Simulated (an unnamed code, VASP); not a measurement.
Na6ZnSn2: results and run times by method

The system is a crystal of composition Na6ZnSn2.

Starting cell: 9 atoms, space group C2/m, edges of 5.734, 5.734 and 9.316 Å, angles of 97.1°, 97.1° and 57°, 28.26 Å³ per atom. Relaxations of cell and atoms, computed with the unnamed code. Settings: no spin polarisation.

Method  Basis                         k mesh  Relaxed volume (Å³/atom)  Gap (eV)  Wall time  Hardware
PBE     PAW, 420 eV                   8×8×4   28.81                     none      7.0 min    1 thread, Arm Neoverse V2
r²SCAN  PAW (an earlier set), 500 eV  5×5×3   28.04                     0.26      32 s       4 threads, Intel Xeon Platinum 8488C (Sapphire Rapids)

No cost ratio is given, since the runs differ in hardware and settings.

Another cell: 9 atoms, space group C2/m, edges of 5.491, 5.752 and 9.345 Å, angles of 82.9°, 90° and 118.5°, 28.53 Å³ per atom. Single point with forces and stress, computed with VASP 6.6.1. Settings: plane waves to 400 eV with PAW (Na_pv, Sn_d, Zn); a 3×3×1 k mesh; no spin polarisation; PBE0 (PRECFOCK = Fast). Result: gap 1.02 eV, pressure −0.5 GPa, largest force 0.121 eV/Å.

Each step of the PBE0 run was launched with:
    mpirun -np 1 vasp_std > vasp.out

Each time is the wall time of a single run on a host shared with other jobs, which makes it rough. The times of the unnamed code are those of a development build of December 2026. Gaps are read on the k mesh, which can miss the band edges. Results belong to these settings; their convergence is not shown here.
